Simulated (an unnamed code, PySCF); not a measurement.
C4H12Ge at 17 levels of theory: results, times and hardware

C4H12Ge (SMILES [CH3][Ge]([CH3])([CH3])[CH3]) has 17 atoms, and is taken here as neutral and with spin multiplicity 1. A run at the CCSD(T)/def2-TZVPP level (340 basis functions) finished in 9.5 s in the unnamed code, on one NVIDIA H100 GPU and 2 threads of an AMD EPYC 7R13 (Zen 3).

Neighbour distances: Ge–C 1.96 Å, C–H 1.09 Å. Single points, computed with the unnamed code. Each one ran with one NVIDIA H100 GPU and 2 threads of an AMD EPYC 7R13 (Zen 3).

Method     Basis                       Energy (hartree)  Correlation energy (hartree)  HOMO–LUMO gap (eV)  Wall time  Notes
LDA        def2-TZVPP (340 functions)  −2232.03126       –                             6.91                2.6 s
revPBE-D4  def2-TZVPP (340 functions)  −2236.56543       –                             6.95                2.8 s
B97M-V     def2-TZVPP (340 functions)  −2236.36093       –                             7.35                3.4 s
r²SCAN-D4  def2-TZVPP (340 functions)  −2236.63518       –                             7.98                2.9 s      also forces
HSE06-D4   def2-TZVPP (340 functions)  −2236.27905       –                             8.15                3.8 s
LC-ωPBE    def2-TZVPP (340 functions)  −2236.38238       –                             13.67               2.6 s
PBE0-D4    def2-TZVPP (340 functions)  −2236.29014       –                             8.92                2.9 s
PBE-QIDH   def2-TZVPP (340 functions)  −2235.93796       –                             –                   3.2 s      13 frozen orbitals
MP2        def2-QZVPP (677 functions)  −2235.25802       −1.29542                      –                   8.5 s      13 frozen orbitals
RPA@PBE    def2-TZVPP (340 functions)  −2235.50228       −1.64987                      –                   6.5 s      13 frozen orbitals
CCSD(T)    def2-TZVPP (340 functions)  −2234.99679       −1.08300                      –                   9.5 s      13 frozen orbitals

No ratio to LDA/def2-TZVPP is drawn for the higher levels, because of different settings or a GPU on a shared host.

Neighbour distances at the start: Ge–C 1.94 Å, C–H 1.11 Å. Geometry optimisations, computed with the unnamed code. Settings: def2-TZVP (244 functions).

Method  Energy (hartree)  Correlation energy (hartree)  Wall time  Hardware                                                Notes
PBE     −2236.18240       –                             16 s       4 threads, Intel Xeon Platinum 8488C (Sapphire Rapids)
r²SCAN  −2236.62673       –                             21 s       4 threads, Intel Xeon Platinum 8488C (Sapphire Rapids)
PBE0    −2236.27500       –                             18 s       4 threads, Intel Xeon 6975P-C (Granite Rapids)
B2PLYP  −2236.20049       –                             3.8 min    4 threads, Arm Neoverse N1                              13 frozen orbitals
MP2     −2234.86335       −0.95417                      2.5 min    4 threads, Arm Neoverse N1                              13 frozen orbitals

No ratio to PBE is drawn for the higher levels, because of different hardware or possibly different numbers of steps.

Neighbour distances: Ge–C 1.96 Å, C–H 1.09 Å. Single points, run with PySCF 2.14.0. Settings: density fitting. Hardware for each run: 8 threads of an Intel Xeon Platinum 8488C (Sapphire Rapids).

Method     Basis                       Energy (hartree)  Correlation energy (hartree)  HOMO–LUMO gap (eV)  Notes
PBE-D4     def2-TZVPP (340 functions)  −2236.19910       –                             6.93
r²SCAN-D4  def2-TZVPP (340 functions)  −2236.63527       –                             7.99
ωB97M-V    def2-TZVPP (340 functions)  −2236.51838       –                             12.49
PBE-QIDH   def2-TZVPP (340 functions)  −2235.93792       –                             –                   13 frozen orbitals
MP2        def2-TZVPP (340 functions)  −2234.90184       −0.98811                      –                   13 frozen orbitals
CCSD(T)    def2-SVP (148 functions)    −2234.38357       −0.91100                      –                   13 frozen orbitals

The CCSD(T)/def2-TZVPP run was launched with:
    dft run in.yaml --threads 2 --pin off --events-out ev --progress --plain --max-ram 22528MiB --backend cuda --devices 0, --max-vram 18GiB

Each time is the wall time of a single run on a host shared with other jobs, which makes it rough. Other jobs may have used the GPU too. The times of the unnamed code are those of a development build of December 2026. Unless noted, its times include a search for a lower state from other starts. The results hold for the settings shown, and need not be converged.
